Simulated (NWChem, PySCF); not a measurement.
# CH4FSSi: results and run times by method

CH4FSSi (SMILES CS[SiH-]F) has 8 atoms, and is taken here with a charge of −1 and with spin multiplicity 1.

Neighbour distances include: Si–S 2.25 Å, Si–F 1.69 Å, C–S 1.81 Å, Si–H 1.48 Å. Single points with forces, run with NWChem 7.3.0.

| Method | Basis | Energy (hartree) | Correlation energy (hartree) | HOMO–LUMO gap (eV) | Wall time | Hardware | Notes |
| --- | --- | --- | --- | --- | --- | --- | --- |
| SVWN5 | 6-31G* (72 functions) | −824.52605 | – | 3.91 | 22 s | 1 thread, Intel Xeon Platinum 8488C (Sapphire Rapids) |  |
| HF | 3-21G (52 functions) | −821.90714 | – | 11.77 | 3.9 s | 1 thread, Intel Xeon Platinum 8488C (Sapphire Rapids) |  |
| B3LYP | 6-31G* (72 functions) | −828.11440 | – | – | 37 s | 1 thread, Intel Xeon Platinum 8488C (Sapphire Rapids) |  |
| PBE0 | def2-SVP (84 functions) | −827.38914 | – | 5.72 | 21 s | 1 thread, Intel Xeon 6975P-C (Granite Rapids) |  |
| MP2 | def2-SVP (84 functions) | −826.38675 | −0.55829 | – | 20 s | 1 thread, Intel Xeon 6975P-C (Granite Rapids) | 12 frozen orbitals |

With matching settings and hardware, B3LYP/6-31G* took about 1.6 times as long as SVWN5/6-31G*. No ratio to SVWN5/6-31G* is drawn for PBE0/def2-SVP or MP2/def2-SVP, since the runs differ in hardware and settings. The highest filled level lies above zero in at least one run, where the extra charge is then held only by the finite basis.

The geometry is the same as above. Single point, computed with PySCF 2.14.0. Settings: 6-31G (52 functions); unrestricted. CCSD(T) (12 frozen orbitals) on 1 thread of an Arm Neoverse V1. Result: energy −826.37614 hartree, correlation energy −0.35401 hartree.

The CCSD(T)/6-31G run was launched with `OMP_NUM_THREADS=1 python run.py`.

Times are wall-clock times, each measured once on a host shared with other jobs, which makes it rough. The results hold for the settings shown, and need not be converged.
